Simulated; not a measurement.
# PdGe: results and run times by method

The system is a crystal of composition PdGe. A run at the r²SCAN level (4 atoms, 10×10×8 k mesh) needed 35 s, on 1 thread of an Arm Neoverse V1. Every run below took under five minutes.

Cell: 4 atoms, space group P4/nmm, edges of 3.514, 3.514 and 5.225 Å, angles of 90°, 16.13 Å³ per atom. Single points with forces and stress, run with an electronic-structure code. Settings: a 10×10×8 k mesh; no spin polarisation. Hardware for each run: 1 thread of an Arm Neoverse V1.

| Method | Basis | Gap (eV) | Pressure (GPa) | Largest force (eV/Å) | Wall time | Notes |
| --- | --- | --- | --- | --- | --- | --- |
| PBE | PAW, 420 eV | none | 0.0 | 0.000 | 64 s | also bands on a path, DOS, Bader charges, populations and fields on a grid |
| r²SCAN | PAW, 500 eV | none | −3.7 | 0.109 | 35 s |  |

No ratio is drawn from the two times, since the runs differ in settings.

The r²SCAN run was launched with `dft run input.yaml --threads 1 --pin off --max-ram 2560MiB --backend cpu --events-out ev --progress --plain --runs-dir out`.

Times are wall-clock times, each measured once on a host shared with other jobs, which makes it rough. The program was a development build of December 2026, and later builds may differ in speed. The results hold for the settings shown, and need not be converged.
